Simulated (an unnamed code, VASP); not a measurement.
# The cost of calculations on Si8O15

The system is a supercell of composition Si8O15. A run at the HSE06 level (23 atoms, 1×1×1 shifted k mesh) needed 3.5 s in the unnamed code, on one NVIDIA H100 GPU and 2 threads of an AMD EPYC 7R13 (Zen 3).

Cell: 23 atoms, edges of 8.726, 8.726 and 7.186 Å, angles of 65.7°, 65.7° and 48.6°, 15.93 Å³ per atom. Single points with forces, computed with the unnamed code. Settings: no spin polarisation. Hardware for each run: one NVIDIA H100 GPU and 2 threads of an AMD EPYC 7R13 (Zen 3).

| Method | Basis | k mesh | Gap (eV) | Largest force (eV/Å) | Wall time |
| --- | --- | --- | --- | --- | --- |
| LDA | PAW (an earlier set), 420 eV | 1×1×1 shifted | 5.57 | 0.406 | 1.6 s |
| PBE | PAW (an earlier set), 420 eV | 2×2×2 shifted | 5.76 | 0.045 | 1.7 s |
| r²SCAN | PAW (an earlier set), 500 eV | 1×1×1 shifted | 6.31 | 0.364 | 1.7 s |
| HSE06 | PAW (an earlier set), 420 eV | 1×1×1 shifted | 7.25 | 0.471 | 3.5 s |

No ratio to PBE is drawn for r²SCAN or HSE06, since the runs differ in settings. From LDA to HSE06 the gap goes from 5.57 to 7.25 eV.

Another structure of this composition, at the start: 23 atoms, edges of 5.846, 5.846 and 5.303 Å, angles of 90°, 7.88 Å³ per atom. Relaxation of the atoms, computed with VASP 6.6.1. Settings: plane waves to 520 eV with PAW (O, Si); a 2×2×2 k mesh; no spin polarisation. r²SCAN result: gap 3.84 eV.

r²SCAN includes a first step with PBE.

Each step of the r²SCAN (VASP) run was launched with `mpirun -np 1 vasp_std > vasp.out`.

Each time is the wall time of a single run on a shared host, where other jobs can slow it. Other jobs may have used the GPU too. The times of the unnamed code are those of a development build of December 2026. Gaps lie between the cell's highest filled and lowest empty level on the k mesh. The 1×1×1 mesh is coarse, and a denser one would cost more. The results hold for the settings shown, and need not be converged.
